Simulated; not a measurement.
# SiH2TeF2 at 2 levels of theory: results, times and hardware

SiH2TeF2 has 6 atoms, and is taken here with a charge of +1 and with spin multiplicity 2. A run at the r²SCAN-D4/def2-SVP level (82 basis functions) finished in 18 s, on 1 thread of an AMD EPYC (Zen 3). Every run below took under a minute.

Neighbour distances: Si–Te 2.64 Å, Si–F 1.60 Å, Te–H 1.64 Å, F–H 0.95 Å. No bond of normal length joins HF and SiHTeF, which come within 2.76 Å. Single points, run with an electronic-structure code. Settings: unrestricted. Hardware for each run: 1 thread of an AMD EPYC (Zen 3).
- r²SCAN-D4 (def2-SVP, 82 functions; no search from other starts; core potential): 18 s; energy −757.85575 hartree
- HF (STO-3G, 48 functions): 12 s; energy −7029.74726 hartree

No cost ratio is given, since the runs differ in settings.

The r²SCAN-D4/def2-SVP run was launched with `dft run input.yaml --threads 1 --pin off --max-ram 2610MiB --events-out events.jsonl --progress --plain --runs-dir runs`.

Times are wall-clock times, each measured once on a host shared with other jobs, which makes it rough. The times of the program are those of a development build of December 2026. Unless noted, its times include a search for a lower state from other starts. Results belong to these settings; their convergence is not shown here.
